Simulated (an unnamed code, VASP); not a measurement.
# CdIBr: results and run times by method

The system is a crystal of composition CdIBr. A relaxation of cell and atoms at the r²SCAN+rVV10 level (6 atoms, 6×6×6 k mesh) needed 3.2 min in the unnamed code, on 2 threads of an Arm Neoverse V2.

Starting cell: 6 atoms, space group R-3m, edges of 13.692 Å, angles of 17.3°, 32.87 Å³ per atom. Relaxation of cell and atoms, run with the unnamed code. Settings: plane waves to 500 eV with PAW; a 6×6×6 k mesh; no spin polarisation. r²SCAN+rVV10 took 3.2 min on 2 threads of an Arm Neoverse V2. Result: relaxed volume 32.32 Å³/atom, gap 2.66 eV.

Another cell: 6 atoms, edges of 13.666, 13.668 and 13.674 Å, angles of 17.3°, 32.82 Å³ per atom. Single point with forces and stress, computed with VASP 6.6.1. Settings: plane waves to 500 eV with PAW (Br, Cd, I); a 6×6×6 k mesh; no spin polarisation; PBEsol. Result: gap 2.11 eV, pressure 0.2 GPa, largest force 0.036 eV/Å.

The r²SCAN+rVV10 run was launched with `dft run input.yaml --threads 2 --pin off --max-ram 2211MiB --backend cpu --events-out ev --progress --plain --runs-dir out`.

Each time is the wall time of a single run on a shared host, where other jobs can slow it. The times of the unnamed code are those of a development build of December 2026. Gaps are read on the k mesh, which can miss the band edges. Results belong to these settings; their convergence is not shown here.
